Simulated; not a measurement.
C4H7BO2 at 3 levels of theory: results, times and hardware

C4H7BO2 (SMILES CC=C=CB(O)O) has 14 atoms, and is taken here as neutral and with spin multiplicity 1. A run at the CCSD(T)/def2-SVP level (133 basis functions) needed 19 s, on 4 threads of an Arm Neoverse V1.

Neighbour distances include: B–O 1.36 to 1.37 Å, C–C 1.31 to 1.50 Å, B–C 1.57 Å, O–H 0.96 to 0.97 Å. Single points, computed with an electronic-structure code. Each run used 4 threads of an Arm Neoverse V1.

Method   Basis                       Energy (hartree)  Correlation energy (hartree)  Wall time  Notes
MP2      def2-TZVPP (315 functions)  −331.37628        −1.21220                      6.0 s      7 frozen orbitals
CCSD(T)  def2-SVP (133 functions)    −330.84638        −1.06568                      19 s       7 frozen orbitals

No cost ratio is given, since the runs differ in settings.

Another geometry was used too. Neighbour distances include: B–O 1.35 to 1.37 Å, C–C 1.30 to 1.50 Å, B–C 1.57 Å, O–H 0.96 Å. Single point, computed with an electronic-structure code. Settings: def2-SVP (133 functions); no search from other starts. r²SCAN-D4 took 1.5 s on 4 threads of an Arm Neoverse V1. Result: energy −331.56586 hartree.

The CCSD(T)/def2-SVP run was launched with:
    dft run input.yaml --threads 4 --pin off --max-ram 7830MiB --events-out events.jsonl --progress --plain --runs-dir runs

Each time is the wall time of a single run on a host shared with other jobs, which makes it rough. The times of the program are those of a development build of December 2026. Unless noted, its times include a search for a lower state from other starts. Results belong to these settings; their convergence is not shown here.
